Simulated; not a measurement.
# PdTe2: results and run times by method

PdTe2 has 3 atoms, and is taken here as neutral and with spin multiplicity 3, which need not be its ground state. A run at the RPA@PBE/def2-TZVP level (140 basis functions) took 6.0 s, on 4 threads of an Arm Neoverse V1, building on an earlier run. Every run below took under a minute.

Neighbour distances: Te–Te 2.71 Å, Pd–Te 2.53 Å. Single points, computed with an electronic-structure code. Settings: def2-TZVP (140 functions); unrestricted; no search from other starts; core potential; started from an earlier run. Each one ran with 4 threads of an Arm Neoverse V1.

| Method | Energy (hartree) | Correlation energy (hartree) | Wall time | Notes |
| --- | --- | --- | --- | --- |
| BLYP-D4 | −663.92128 | – | 2.6 s |  |
| PBE-D4 | −664.05745 | – | 2.8 s |  |
| B97M-V | −663.99566 | – | 11 s |  |
| r²SCAN-D4 | −664.29310 | – | 6.0 s |  |
| LC-ωPBE | −664.09214 | – | 8.0 s |  |
| PBE0-D4 | −664.04944 | – | 3.9 s |  |
| r²SCANh-D4 | −664.24819 | – | 7.5 s |  |
| B2PLYP | −663.53319 | – | 7.5 s | 8 frozen orbitals |
| MP2 | −662.49818 | −1.38850 | 7.5 s | 8 frozen orbitals |
| RPA@PBE | −662.83405 | −1.79114 | 6.0 s | 8 frozen orbitals |

No ratio to PBE-D4 is drawn for the higher levels, because of a start from an earlier run.

The RPA@PBE run was launched with `dft run in.yaml --threads 4 --pin off --events-out ev --progress --plain --max-ram 3916MiB`.

Each time is the wall time of a single run on a shared host, where other jobs can slow it. The times of the program are those of a development build of December 2026. Results belong to these settings; their convergence is not shown here.
